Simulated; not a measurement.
# BSiH5O4 at 11 levels of theory: results, times and hardware

BSiH5O4 (SMILES BO[Si](O)(O)O) has 11 atoms, and is taken here as neutral and with spin multiplicity 1. A run at the CCSD(T)/def2-TZVPP level (267 basis functions) needed 4.6 min, on 4 threads of an Arm Neoverse V1. Every run below took under five minutes.

Neighbour distances: Si–O 1.62 to 1.64 Å, B–O 1.35 Å, O–H 0.96 Å, B–H 1.20 to 1.21 Å. Single points, computed with an electronic-structure code. Each one ran with 4 threads of an Arm Neoverse V1.

| Method | Basis | Energy (hartree) | Correlation energy (hartree) | HOMO–LUMO gap (eV) | Dipole (D) | Wall time | Notes |
| --- | --- | --- | --- | --- | --- | --- | --- |
| LDA | def2-TZVPP (267 functions) | −615.04890 | – | 5.15 | – | 1.4 s |  |
| BLYP-D4 | def2-TZVPP (267 functions) | −618.60469 | – | 5.44 | – | 2.4 s |  |
| B97M-V | def2-TZVPP (267 functions) | −618.49853 | – | 6.09 | – | 11 s |  |
| r²SCAN-D4 | def2-TZVPP (267 functions) | −618.46869 | – | 6.12 | 1.51 | 5.0 s | also forces |
| CAM-B3LYP-D4 | def2-TZVPP (267 functions) | −618.56629 | – | 10.45 | – | 3.8 s |  |
| HSE06-D4 | def2-TZVPP (267 functions) | −618.15549 | – | 7.11 | – | 3.6 s |  |
| PBE0-D4 | def2-TZVPP (267 functions) | −618.17755 | – | 7.90 | – | 3.3 s |  |
| PBE-QIDH | def2-TZVPP (267 functions) | −618.05283 | – | – | – | 6.5 s | 10 frozen orbitals |
| MP2 | def2-QZVPP (505 functions) | −617.69577 | −1.25823 | – | – | 25 s | 10 frozen orbitals |
| RPA@PBE | def2-TZVPP (267 functions) | −618.14841 | −1.80818 | – | – | 7.5 s | 10 frozen orbitals |
| CCSD(T) | def2-TZVPP (267 functions) | −617.63848 | −1.22728 | – | – | 4.6 min | 10 frozen orbitals |

With matching settings and hardware, PBE-QIDH/def2-TZVPP took about 4.7 times as long as LDA/def2-TZVPP, RPA@PBE/def2-TZVPP about 5.4 times and CCSD(T)/def2-TZVPP about 200 times. No ratio to LDA/def2-TZVPP is drawn for r²SCAN-D4/def2-TZVPP or MP2/def2-QZVPP, since the runs differ in settings.

The CCSD(T)/def2-TZVPP run was launched with `dft run in.yaml --threads 4 --pin off --events-out ev --progress --plain --max-ram 10444MiB`.

Each time is the wall time of a single run on a host shared with other jobs, which makes it rough. The program was a development build of December 2026, and later builds may differ in speed. Unless noted, its times include a search for a lower state from other starts. The results hold for the settings shown, and need not be converged.
